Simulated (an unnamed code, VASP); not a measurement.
# Timings for CO2: LDA and r²SCAN

The system is a crystal of composition CO2. A relaxation of cell and atoms at the r²SCAN level (12 atoms, 4×4×4 k mesh) took 49 s in the unnamed code, on 2 threads of an Intel Xeon Platinum 8488C (Sapphire Rapids).

Starting cell: 12 atoms, space group P4_32_12, edges of 4.538, 4.538 and 6.304 Å, angles of 90°, 10.82 Å³ per atom. Relaxation of cell and atoms, computed with the unnamed code. Settings: plane waves to 500 eV with PAW; a 4×4×4 k mesh; no spin polarisation. r²SCAN took 49 s on 2 threads of an Intel Xeon Platinum 8488C (Sapphire Rapids). Result: relaxed volume 7.49 Å³/atom, gap 7.54 eV.

Starting cell: 12 atoms, space group P4_32_12, edges of 3.978, 3.978 and 5.509 Å, angles of 90°, 7.26 Å³ per atom. Relaxation of cell and atoms, run with VASP 6.6.1. Settings: plane waves to 600 eV with PAW (C, O); a 6×6×4 k mesh; no spin polarisation; LDA. Result: relaxed volume 7.29 Å³/atom, gap 6.43 eV.

The r²SCAN run was launched with `dft run input.yaml --threads 2 --pin off --max-ram 5120MiB --backend cpu --events-out ev --progress --plain --runs-dir out`.

Times are wall-clock times, each measured once on a host shared with other jobs, which makes it rough. The unnamed code was a development build of December 2026, and later builds may differ in speed. Gaps are read on the k mesh, which can miss the band edges. Results belong to these settings; their convergence is not shown here.
